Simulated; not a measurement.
# C2H7AlO3: results and run times by method

C2H7AlO3 has 13 atoms, and is taken here with a charge of −1 and with spin multiplicity 2. A run at the PBE0-DH/pcseg-2 level (282 basis functions) took 39 s, on 4 threads of an Arm Neoverse V2. Every run below took under a minute.

Neighbour distances: Al–O 1.67 to 1.69 Å, C–O 1.39 Å, O–H 0.96 Å, C–H 1.10 Å. Single point, run with an electronic-structure code. Settings: def2-TZVPD (300 functions); restricted open-shell. B3LYP-D3(BJ)-ATM took 20 s on 4 threads of an Arm Neoverse V2. Result: energy −548.84387 hartree.

Another geometry was used too. Neighbour distances: Al–O 1.87 to 1.89 Å, C–O 1.56 Å, O–H 1.07 Å, C–H 1.23 Å. The geometry need not be a minimum. Single point with forces, computed with an electronic-structure code. Settings: pcseg-2 (282 functions); unrestricted. PBE0-DH (10 frozen orbitals) took 39 s on 4 threads of an Arm Neoverse V2. Result: energy −548.16507 hartree.

The PBE0-DH/pcseg-2 run was launched with `dft run in.yaml --threads 4 --pin off --events-out ev --progress --plain --max-ram 11315MiB`.

Times are wall-clock times, each measured once on a shared host, where other jobs can slow it. The times of the program are those of a development build of December 2026. Unless noted, its times include a search for a lower state from other starts. The results hold for the settings shown, and need not be converged.
